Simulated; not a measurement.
# The cost of calculations on GeHSCl2F

GeHSCl2F (SMILES [F][Ge]([SH])([Cl])[Cl]) has 6 atoms, and is taken here as neutral and with spin multiplicity 1. A run at the CCSD(T)/def2-TZVPP level (219 basis functions) finished in 2.7 min, on 4 threads of an Arm Neoverse V1. Every run below took under five minutes.

Neighbour distances: Ge–Cl 2.11 to 2.12 Å, Ge–S 2.18 Å, Ge–F 1.72 Å, S–H 1.35 Å. Single points, run with an electronic-structure code. Each one ran with 4 threads of an Arm Neoverse V1.

| Method | Basis | Energy (hartree) | Correlation energy (hartree) | HOMO–LUMO gap (eV) | Dipole (D) | Wall time | Notes |
| --- | --- | --- | --- | --- | --- | --- | --- |
| LDA | def2-TZVPP (219 functions) | −3488.15910 | – | 4.31 | – | 2.1 s |  |
| revPBE-D4 | def2-TZVPP (219 functions) | −3495.86579 | – | 4.53 | – | 2.5 s |  |
| B97M-V | def2-TZVPP (219 functions) | −3495.52611 | – | 5.23 | – | 9.5 s |  |
| r²SCAN-D4 | def2-TZVPP (219 functions) | −3496.15669 | – | 5.04 | 1.70 | 6.0 s | also forces |
| CAM-B3LYP-D4 | def2-TZVPP (219 functions) | −3496.42995 | – | 9.16 | – | 4.9 s |  |
| HSE06-D4 | def2-TZVPP (219 functions) | −3495.47243 | – | 6.00 | – | 5.5 s |  |
| PBE0-D4 | def2-TZVPP (219 functions) | −3495.49839 | – | 6.78 | – | 6.0 s |  |
| PBE-QIDH | def2-TZVPP (219 functions) | −3494.90465 | – | – | – | 6.5 s | 25 frozen orbitals |
| MP2 | def2-QZVPP (386 functions) | −3493.63794 | −1.38571 | – | – | 24 s | 25 frozen orbitals |
| RPA@PBE | def2-TZVPP (219 functions) | −3493.72534 | −1.63862 | – | – | 5.0 s | 25 frozen orbitals |
| CCSD(T) | def2-TZVPP (219 functions) | −3493.29683 | −1.12787 | – | – | 2.7 min | 25 frozen orbitals |

On like hardware and at like settings, PBE-QIDH/def2-TZVPP took about 3.1 times as long as LDA/def2-TZVPP, RPA@PBE/def2-TZVPP about 2.4 times and CCSD(T)/def2-TZVPP about 77 times. No ratio to LDA/def2-TZVPP is drawn for r²SCAN-D4/def2-TZVPP or MP2/def2-QZVPP, since the runs differ in settings.

The CCSD(T)/def2-TZVPP run was launched with `dft run in.yaml --threads 4 --pin off --events-out ev --progress --plain --max-ram 10444MiB`.

Times are wall-clock times, each measured once on a shared host, where other jobs can slow it. The program was a development build of December 2026, and later builds may differ in speed. Unless noted, its times include a search for a lower state from other starts. Results belong to these settings; their convergence is not shown here.
